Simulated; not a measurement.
# Timings for AlBH2Se: PBE, CCSD(T) and more

AlBH2Se has 5 atoms, and is taken here as neutral and with spin multiplicity 1. A run at the CCSD(T)/def2-TZVPP level (149 basis functions) needed 17 s, on 2 threads of an Intel Xeon Platinum 8259CL (Cascade Lake).

Neighbour distances: B–Se 1.75 Å, Al–B 2.21 Å, H–H 0.77 Å. No bond of normal length joins AlBSe and H2, which come within 2.29 Å. Single points, computed with an electronic-structure code. Settings: def2-TZVPP (149 functions). Each one ran with 2 threads of an Intel Xeon Platinum 8259CL (Cascade Lake).
- PBE-D4: 1.5 s; energy −2669.45603 hartree
- r²SCAN-D4: 2.8 s; energy −2669.92769 hartree
- B3LYP-D4: 2.4 s; energy −2670.06383 hartree
- PBE0-D4: 2.3 s; energy −2669.55441 hartree, HOMO–LUMO gap 3.51 eV
- ωB97M-V: 6.5 s; energy −2669.82262 hartree
- CCSD(T) (15 frozen orbitals): 17 s; energy −2668.05071 hartree, correlation energy −0.48804 hartree

On like hardware and at like settings, r²SCAN-D4 took about 1.8 times as long as PBE-D4, ωB97M-V about 4.3 times and CCSD(T) about 11 times.

The CCSD(T) run was launched with `dft run in.yaml --threads 2 --pin off --events-out ev --progress --plain --max-ram 4352MiB`.

Each time is the wall time of a single run on a shared host, where other jobs can slow it. The times of the program are those of a development build of December 2026. Unless noted, its times include a search for a lower state from other starts. Results belong to these settings; their convergence is not shown here.
